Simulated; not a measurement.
# NaI: results and run times by method

The system is a periodic cell of composition NaI. A run at the HSE06 level (64 atoms, 1×1×1 shifted k mesh) finished in 93 s, on one NVIDIA GB300 GPU and 8 threads of an Arm Neoverse V2. Every run below took under five minutes.

Cell: 64 atoms, space group Fm-3m, edges of 12.800 Å, angles of 90°, 32.77 Å³ per atom. Single points with forces, populations and analysis of states, computed with an electronic-structure code. Settings: no spin polarisation. Each run used one NVIDIA GB300 GPU and 8 threads of an Arm Neoverse V2.

| Method | Basis | k mesh | Gap (eV) | Wall time | Notes |
| --- | --- | --- | --- | --- | --- |
| PBEsol | PAW, 420 eV | 1×1×1 | 3.60 | 5.0 s | also stress |
| r²SCAN | PAW, 500 eV | 1×1×1 shifted | 5.10 | 23 s | symmetry off |
| HSE06 | PAW, 420 eV | 1×1×1 shifted | 5.36 | 93 s | symmetry off |

No ratio to PBEsol is drawn for r²SCAN or HSE06, since the runs differ in settings.

The HSE06 run was launched with `dft run in.yaml --threads 8 --pin off --max-ram 118750MiB --runs-dir r --events-out ev --progress --plain --backend cuda --devices 0,`.

Times are wall-clock times, each measured once on a shared host, where other jobs can slow it. Other jobs may have used the GPU too. The program was a development build of December 2026, and later builds may differ in speed. Gaps are read on the k mesh, which can miss the band edges. Results belong to these settings; their convergence is not shown here.
